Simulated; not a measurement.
# Timings for CH6AlClGe: PBE, CCSD(T) and more

CH6AlClGe has 10 atoms, and is taken here as neutral and with spin multiplicity 1. A run at the CCSD(T)/def2-TZVPP level (247 basis functions) finished in 2.7 min, on 4 threads of an Arm Neoverse V1. Every run below took under five minutes.

Neighbour distances include: Ge–C 1.95 Å, Al–Cl 2.44 Å, C–Cl 1.87 Å, Al–C 1.96 Å. Single points, run with an electronic-structure code. Each one ran with 4 threads of an Arm Neoverse V1.

| Method | Basis | Energy (hartree) | Correlation energy (hartree) | HOMO–LUMO gap (eV) | Dipole (D) | Wall time | Notes |
| --- | --- | --- | --- | --- | --- | --- | --- |
| PBE-D4 | def2-TZVPP (247 functions) | −2820.66127 | – | 4.80 | 1.32 | 3.0 s | also forces |
| r²SCAN-D4 | def2-TZVPP (247 functions) | −2821.26975 | – | 5.34 | 1.39 | 7.0 s | also forces |
| B3LYP-D4 | def2-TZVPP (247 functions) | −2821.46474 | – | 6.50 | 1.36 | 6.0 s | also forces |
| PBE0-D4 | def2-TZVPP (247 functions) | −2820.78586 | – | 6.94 | – | 4.1 s |  |
| ωB97X-V | def2-TZVPP (247 functions) | −2821.05336 | – | 11.22 | – | 10 s |  |
| B2PLYP | def2-TZVPP (247 functions) | −2820.70112 | – | – | – | 6.5 s | 20 frozen orbitals |
| MP2 | def2-QZVPP (466 functions) | −2819.23333 | −1.01235 | – | – | 27 s | 20 frozen orbitals |
| CCSD(T) | def2-TZVPP (247 functions) | −2818.94866 | −0.79162 | – | – | 2.7 min | 20 frozen orbitals |

At the same numerical settings on the same kind of machine, r²SCAN-D4/def2-TZVPP took about 2.3 times as long as PBE-D4/def2-TZVPP, and B3LYP-D4/def2-TZVPP about 2.0 times. No ratio to PBE-D4/def2-TZVPP is drawn for the other higher levels, since the runs differ in settings.

The CCSD(T)/def2-TZVPP run was launched with `dft run in.yaml --threads 4 --pin off --events-out ev --progress --plain --max-ram 10444MiB`.

Each time is the wall time of a single run on a shared host, where other jobs can slow it. The times of the program are those of a development build of December 2026. Unless noted, its times include a search for a lower state from other starts. The results hold for the settings shown, and need not be converged.
